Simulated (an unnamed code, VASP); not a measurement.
AlSi16O32 at 3 levels of theory: results, times and hardware

The system is a supercell of composition AlSi16O32 with a charge of +2 per cell. A run at the HSE06 level (49 atoms, 1×1×1 k mesh) took 57 s in the unnamed code, on 8 threads of an Arm Neoverse V2, building on an earlier run.

Cell: 49 atoms, edges of 10.098 Å, angles of 119.6°, 119.6° and 90.7°, 14.95 Å³ per atom. Single points with forces, run with the unnamed code. Settings: a 1×1×1 k mesh; spin-polarised; total moment held.

Method  Basis                         Gap (eV)  Largest force (eV/Å)  Net moment (μB)  Wall time  Hardware                                            Notes
PBE     PAW (an earlier set), 420 eV  1.17      0.023                 1.00             2.6 s      8 threads, Arm Neoverse V2                          started from an earlier run
r²SCAN  PAW (an earlier set), 500 eV  1.77      0.343                 1.00             14 s       8 threads, Arm Neoverse V2
HSE06   PAW (an earlier set), 420 eV  2.29      0.412                 1.00             57 s       8 threads, Arm Neoverse V2                          started from an earlier run; also populations, field gradients and analysis of states
HSE06   PAW (an earlier set), 420 eV  2.29      0.412                 1.00             30 s       1 × NVIDIA H100 + 2 threads, AMD EPYC 7R13 (Zen 3)  started from an earlier run; also populations, field gradients and analysis of states

No ratio to PBE is drawn for r²SCAN, HSE06 (CPU) or HSE06 (GPU), since the runs differ in hardware or settings. The gap is 1.12 eV wider with HSE06 (CPU) than with PBE.

The cell is the same as above. Single points with forces, stress and populations, computed with VASP 6.6.1. Settings: a 1×1×1 k mesh; spin-polarised; total moment held.

Method  Basis                    Largest force (eV/Å)  Net moment (μB)  Hardware                                              Notes
PBE     PAW (Al, O, Si), 520 eV  0.036                 1.00             1 MPI rank, AMD EPYC (Zen 5)
r²SCAN  PAW (Al, O, Si), 580 eV  0.340                 1.00             1 MPI rank, AMD EPYC (Zen 5)
HSE06   PAW (Al, O, Si), 520 eV  0.424                 1.00             1 × NVIDIA H100 + 4 MPI ranks, AMD EPYC 7R13 (Zen 3)  PRECFOCK = Fast; also field gradients

The HSE06 (unnamed code, CPU) run was launched with:
    dft run input.yaml --threads 8 --pin off --max-ram 19783MiB --backend cpu --events-out ev --progress --plain --runs-dir out

Each time is the wall time of a single run on a shared host, where other jobs can slow it. Other jobs may have used the GPU too. The times of the unnamed code are those of a development build of December 2026. With spin, its times can include a search for a lower state. Gaps lie between the cell's highest filled and lowest empty level on the k mesh. The 1×1×1 mesh is coarse, and a denser one would cost more. Results belong to these settings; their convergence is not shown here.
